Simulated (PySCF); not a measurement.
# How long does PBE0 take for C3H8S?

C3H8S (SMILES CCC[SH+]) has 12 atoms, and is taken here with a charge of +1 and with spin multiplicity 2. A run at the PBE0-D3(BJ)/ma-def2-TZVP level (194 basis functions) needed 27 s in PySCF, on 1 thread of an Arm Neoverse N1.

Neighbour distances: C–S 1.78 Å, C–C 1.52 to 1.56 Å, S–H 1.36 Å, C–H 1.10 Å. Single points, computed with PySCF 2.14.0 (with in-house routines). Settings: ma-def2-TZVP (194 functions); unrestricted; density fitting.

| Method | Energy (hartree) | Wall time | Hardware |
| --- | --- | --- | --- |
| BLYP-D3(BJ) | −516.99836 | 34 s | 1 thread, Arm Neoverse N1 |
| PBE0-D3(BJ) | −516.77180 | 27 s | 1 thread, Arm Neoverse N1 |
| ωB97X-D3(BJ) | −517.13454 | 17 s | 1 thread, Intel Xeon Platinum 8488C (Sapphire Rapids) |

On like hardware and at like settings, PBE0-D3(BJ) took about 0.81 times as long as BLYP-D3(BJ). A ratio under one can come from fewer iterations or a quieter host. No ratio to BLYP-D3(BJ) is drawn for ωB97X-D3(BJ), since the runs differ in hardware.

Each time is the wall time of a single run on a host shared with other jobs, which makes it rough. Results belong to these settings; their convergence is not shown here.
